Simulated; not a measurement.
# Timings for Zn31Se32: PBEsol and HSE06

The system is a supercell of composition Zn31Se32 with a charge of +1 per cell. A run at the HSE06 level (63 atoms, 1×1×1 shifted k mesh) took 2.6 min, on one NVIDIA H100 GPU and 11 threads of an AMD EPYC 7R13 (Zen 3). Every run below took under five minutes.

Cell: 63 atoms, edges of 11.267 Å, angles of 90°, 22.70 Å³ per atom. Single point with forces, populations and analysis of states, computed with an electronic-structure code. Settings: plane waves to 420 eV with PAW; a 1×1×1 shifted k mesh; spin-polarised; symmetry off. HSE06 took 2.6 min on one NVIDIA H100 GPU and 11 threads of an AMD EPYC 7R13 (Zen 3). Result: largest force 0.229 eV/Å.

At one k point in this cell, the results of HSE06 may be off.

Starting cell: 63 atoms, edges of 11.267 Å, angles of 90°, 22.70 Å³ per atom. Its atoms' positions may differ from those above. Relaxation of the atoms, run with an electronic-structure code. Further output: populations. Settings: plane waves to 420 eV with PAW; a 1×1×1 shifted k mesh; spin-polarised; symmetry off. PBEsol took 8.9 s on one NVIDIA H100 GPU and 11 threads of an AMD EPYC 7R13 (Zen 3). Result: no gap, net moment 0.97 μB.

The HSE06 run was launched with `dft run in.yaml --threads 11 --pin off --max-ram 102600MiB --runs-dir r --events-out ev --progress --plain --backend cuda --devices 0, --max-vram 75GiB`.

Times are wall-clock times, each measured once on a shared host, where other jobs can slow it. Other jobs may have used the GPU too. The program was a development build of December 2026, and later builds may differ in speed. With spin, its times can include a search for a lower state. The 1×1×1 mesh is coarse, and a denser one would cost more. Results belong to these settings; their convergence is not shown here.
